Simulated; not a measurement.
# AlSiH4OI: results and run times by method

AlSiH4OI (SMILES [SiH2]=[O+][AlH2-][I]) has 8 atoms, and is taken here as neutral and with spin multiplicity 1. A run at the r²SCAN-D4/def2-SVP level (96 basis functions) took 3.9 s, on 1 thread of an Arm Neoverse V1. Every run below took under ten seconds.

Neighbour distances include: Al–I 2.55 Å, Si–O 1.53 Å, Al–O 1.89 Å, Si–H 1.45 Å. Single points, computed with an electronic-structure code. Each run used 1 thread of an Arm Neoverse V1.
- r²SCAN-D4 (def2-SVP, 96 functions; no search from other starts; core potential): 3.9 s; energy −907.10913 hartree
- HF (STO-3G, 54 functions): 0.77 s; energy −7451.52449 hartree

No cost ratio is given, since the runs differ in settings.

The r²SCAN-D4/def2-SVP run was launched with `dft run input.yaml --threads 1 --pin off --max-ram 2610MiB --events-out events.jsonl --progress --plain --runs-dir runs`.

Times are wall-clock times, each measured once on a shared host, where other jobs can slow it. The times of the program are those of a development build of December 2026. Unless noted, its times include a search for a lower state from other starts. Results belong to these settings; their convergence is not shown here.
